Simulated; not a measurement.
# How long does r²SCAN take for C2H3GeNa?

C2H3GeNa has 7 atoms, and is taken here as neutral and with spin multiplicity 1. A run at the r²SCAN-D4/def2-SVP level (90 basis functions) took 2.4 s, on 2 threads of an Arm Neoverse V1. Every run below took under ten seconds.

Neighbour distances include: Na–Ge 2.82 Å, Ge–C 1.86 to 2.01 Å, Na–C 2.37 to 2.96 Å, C–C 1.51 Å. Single points, run with an electronic-structure code. Each one ran with 2 threads of an Arm Neoverse V1.

| Method | Basis | Energy (hartree) | Wall time | Notes |
| --- | --- | --- | --- | --- |
| r²SCAN-D4 | def2-SVP (90 functions) | −2316.77115 | 2.4 s | no search from other starts |
| HF | STO-3G (40 functions) | −2288.03881 | 0.20 s |  |

No ratio is drawn from the two times, since the runs differ in settings.

The r²SCAN-D4/def2-SVP run was launched with `dft run input.yaml --threads 2 --pin off --max-ram 4350MiB --events-out events.jsonl --progress --plain --runs-dir runs`.

Each time is the wall time of a single run on a shared host, where other jobs can slow it. The times of the program are those of a development build of December 2026. Unless noted, its times include a search for a lower state from other starts. Results belong to these settings; their convergence is not shown here.
